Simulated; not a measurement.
# How long does CCSD(T) take for Li3Al2?

Li3Al2 has 5 atoms, and is taken here with a charge of +1 and with spin multiplicity 1. A run at the CCSD(T)/def2-TZVPP level (141 basis functions) needed 3.5 s, on 4 threads of an Arm Neoverse V1, building on an earlier run.

Neighbour distances: Al–Al 2.48 Å, Li–Al 2.69 to 2.76 Å. Single points, computed with an electronic-structure code. Each one ran with 4 threads of an Arm Neoverse V1.

| Method | Basis | Energy (hartree) | Correlation energy (hartree) | HOMO–LUMO gap (eV) | Wall time | Notes |
| --- | --- | --- | --- | --- | --- | --- |
| PBE-D4 | def2-TZVP (116 functions) | −506.91501 | – | 0.89 | 0.90 s | no search from other starts; started from an earlier run |
| r²SCAN-D4 | def2-TZVP (116 functions) | −507.17305 | – | 1.03 | 2.0 s | no search from other starts; started from an earlier run |
| PBE0-D4 | def2-TZVP (116 functions) | −506.96410 | – | 2.22 | 1.1 s |  |
| CCSD(T) | def2-TZVPP (141 functions) | −506.32198 | −0.32096 | – | 3.5 s | 10 frozen orbitals; no search from other starts; started from an earlier run |

No ratio to PBE-D4/def2-TZVP is drawn for r²SCAN-D4/def2-TZVP, PBE0-D4/def2-TZVP or CCSD(T)/def2-TZVPP, because of different settings or a start from an earlier run.

The CCSD(T)/def2-TZVPP run was launched with `dft run in.yaml --threads 4 --pin off --events-out ev --progress --plain --max-ram 3916MiB`.

Each time is the wall time of a single run on a shared host, where other jobs can slow it. The program was a development build of December 2026, and later builds may differ in speed. Unless noted, its times include a search for a lower state from other starts. The results hold for the settings shown, and need not be converged.
